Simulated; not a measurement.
What HF and r²SCAN cost for CH7BOSn

CH7BOSn (SMILES CO[BH][SnH3]) has 11 atoms, and is taken here as neutral and with spin multiplicity 1. A run at the r²SCAN-D4/def2-SVP level (103 basis functions) needed 3.9 s, on 2 threads of an Intel Xeon at 2.5 GHz (Skylake/Cascade Lake). Every run below took under ten seconds.

Neighbour distances include: B–Sn 2.21 Å, C–O 1.41 Å, B–O 1.31 Å, Sn–H 1.66 Å. Single points, computed with an electronic-structure code. Each run used 2 threads of an Intel Xeon at 2.5 GHz (Skylake/Cascade Lake).

Method     Basis                     Energy (hartree)  Wall time  Notes
r²SCAN-D4  def2-SVP (103 functions)  −356.55598        3.9 s      no search from other starts; core potential
HF         STO-3G (49 functions)     −6103.03919       1.7 s

No ratio is drawn from the two times, since the runs differ in settings.

The r²SCAN-D4/def2-SVP run was launched with:
    dft run input.yaml --threads 2 --pin off --max-ram 4350MiB --events-out events.jsonl --progress --plain --runs-dir runs

Each time is the wall time of a single run on a host shared with other jobs, which makes it rough. The times of the program are those of a development build of December 2026. Unless noted, its times include a search for a lower state from other starts. The results hold for the settings shown, and need not be converged.
